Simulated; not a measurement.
# Si2HOClF at 2 levels of theory: results, times and hardware

Si2HOClF (SMILES O=[SiH][Si+](F)Cl) has 6 atoms, and is taken here with a charge of +1 and with spin multiplicity 1. A run at the r²SCAN-D4/def2-SVP level (87 basis functions) needed 5.7 s, on 1 thread of an AMD EPYC (Zen 3). Every run below took under ten seconds.

Neighbour distances include: Si–Cl 1.94 Å, Si–Si 2.37 Å, Si–F 1.59 Å, Si–O 1.50 Å. Single points, computed with an electronic-structure code. Each run used 1 thread of an AMD EPYC (Zen 3).
- r²SCAN-D4 (def2-SVP, 87 functions; no search from other starts): 5.7 s; energy −1213.97509 hartree, HOMO–LUMO gap 2.52 eV
- HF (STO-3G, 38 functions): 0.94 s; energy −1198.01683 hartree

No ratio is drawn from the two times, since the runs differ in settings.

The r²SCAN-D4/def2-SVP run was launched with `dft run input.yaml --threads 1 --pin off --max-ram 2610MiB --events-out events.jsonl --progress --plain --runs-dir runs`.

Times are wall-clock times, each measured once on a host shared with other jobs, which makes it rough. The times of the program are those of a development build of December 2026. Unless noted, its times include a search for a lower state from other starts. The results hold for the settings shown, and need not be converged.
